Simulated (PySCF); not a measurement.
# C7H8O2 at 2 levels of theory: results, times and hardware

C7H8O2 (SMILES COc1cccc(O)c1) has 17 atoms, and is taken here as neutral and with spin multiplicity 1. An NMR calculation at the PBE0/pcSseg-1 level (193 basis functions) needed 27 s in PySCF, on 1 thread of an Intel Xeon at 2.6 GHz. Every run below took under five minutes.

Neighbour distances: C–O 1.36 to 1.41 Å, C–C 1.38 to 1.39 Å, O–H 0.96 Å, C–H 1.08 to 1.10 Å. NMR calculation, run with PySCF 2.14.0 (with in-house routines). Settings: pcSseg-1 (193 functions); density fitting. PBE0 took 27 s on 1 thread of an Intel Xeon at 2.6 GHz. Result: mean C shielding 65.8 ppm, mean H shielding 26.39 ppm, HOMO–LUMO gap 6.35 eV.

Another geometry was used too. Neighbour distances: C–O 1.36 to 1.41 Å, C–C 1.38 to 1.40 Å, O–H 0.96 Å, C–H 1.08 to 1.09 Å. NMR calculation, computed with PySCF 2.14.0 (with in-house routines). Settings: 6-31G-J (140 functions); density fitting. HSE06 took 2.0 min on 1 thread of an Intel Xeon at 2.5 GHz. Result: mean C shielding 71.8 ppm, mean H shielding 27.78 ppm, HOMO–LUMO gap 5.71 eV.

Times are wall-clock times, each measured once on a host shared with other jobs, which makes it rough. Results belong to these settings; their convergence is not shown here.
